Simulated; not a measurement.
# C4H3N3S: results and run times by method

C4H3N3S (SMILES N#CC(C#N)C(=N)S) has 11 atoms, and is taken here as neutral and with spin multiplicity 1. A run at the CCSD(T)/def2-SVP level (131 basis functions) took 43 s, on 2 threads of an Arm Neoverse V2. Every run below took under a minute.

Neighbour distances include: C–S 1.78 Å, C–N 1.16 to 1.26 Å, C–C 1.47 to 1.55 Å, S–H 1.35 Å. Single points, computed with an electronic-structure code. Hardware for each run: 2 threads of an Arm Neoverse V2.

| Method | Basis | Energy (hartree) | Correlation energy (hartree) | Wall time | Notes |
| --- | --- | --- | --- | --- | --- |
| MP2 | def2-TZVPP (301 functions) | −715.53798 | −1.36620 | 18 s | 12 frozen orbitals |
| CCSD(T) | def2-SVP (131 functions) | −714.86788 | −1.20076 | 43 s | 12 frozen orbitals |

No ratio is drawn from the two times, since the runs differ in settings.

Another geometry was used too. Neighbour distances include: C–S 1.75 Å, C–N 1.14 to 1.25 Å, C–C 1.45 to 1.54 Å, S–H 1.33 Å. Single point, computed with an electronic-structure code. Settings: def2-SVP (131 functions); no search from other starts. r²SCAN-D4 took 3.6 s on 2 threads of an Arm Neoverse V2. Result: energy −716.02986 hartree, HOMO–LUMO gap 4.89 eV.

The CCSD(T)/def2-SVP run was launched with `dft run input.yaml --threads 2 --pin off --max-ram 5220MiB --events-out events.jsonl --progress --plain --runs-dir runs`.

Times are wall-clock times, each measured once on a shared host, where other jobs can slow it. The times of the program are those of a development build of December 2026. Unless noted, its times include a search for a lower state from other starts. The results hold for the settings shown, and need not be converged.
